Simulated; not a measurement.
# SbH4Cl at 2 levels of theory: results, times and hardware

SbH4Cl has 6 atoms, and is taken here as neutral and with spin multiplicity 1. A geometry optimisation at the ωB97X-V/def2-SVPD level (91 basis functions) took 3.6 min, on 1 thread of an Arm Neoverse V2. Every run below took under five minutes.

Neighbour distances at the start: Sb–H 1.73 to 1.74 Å, Cl–H 1.30 Å. No bond of normal length joins HCl and SbH3, which come within 3.81 Å. Geometry optimisations, run with an electronic-structure code. Settings: def2-SVPD (91 functions); core potential. Each one ran with 1 thread of an Arm Neoverse V2.
- PBE-D4: 2.5 min; energy −702.48612 hartree, dipole 2.58 D
- ωB97X-V: 3.6 min; energy −702.59656 hartree, dipole 0.83 D

No ratio is drawn from the two times, because of possibly different numbers of steps.

The ωB97X-V run was launched with `dft run input.yaml --threads 1 --pin off --max-ram 2560MiB --backend cpu --events-out ev --progress --plain --runs-dir out`.

Each time is the wall time of a single run on a shared host, where other jobs can slow it. The program was a development build of December 2026, and later builds may differ in speed. Unless noted, its times include a search for a lower state from other starts. The results hold for the settings shown, and need not be converged.
